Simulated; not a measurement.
# The cost of calculations on SiNO

SiNO (SMILES [O-]N=[Si]) has 3 atoms, and is taken here with a charge of −1 and with spin multiplicity 3, which need not be its ground state. A run at the r²SCAN-D4/def2-SVPD level (67 basis functions) took 2.6 s, on 1 thread of an Arm Neoverse V1.

Neighbour distances: Si–N 1.68 Å, N–O 1.34 Å. Single points, run with an electronic-structure code. Settings: unrestricted. Hardware for each run: 1 thread of an Arm Neoverse V1.
- r²SCAN-D4 (def2-SVPD, 67 functions; no search from other starts): 2.6 s; energy −419.09990 hartree
- HF (STO-3G, 19 functions): 0.39 s; energy −412.89013 hartree

No ratio is drawn from the two times, since the runs differ in settings. ⟨S²⟩ of the unrestricted determinant reaches 2.58, against 2.00 for a pure spin state.

The r²SCAN-D4/def2-SVPD run was launched with `dft run input.yaml --threads 1 --pin off --max-ram 2610MiB --events-out events.jsonl --progress --plain --runs-dir runs`.

Each time is the wall time of a single run on a host shared with other jobs, which makes it rough. The program was a development build of December 2026, and later builds may differ in speed. Unless noted, its times include a search for a lower state from other starts. Results belong to these settings; their convergence is not shown here.
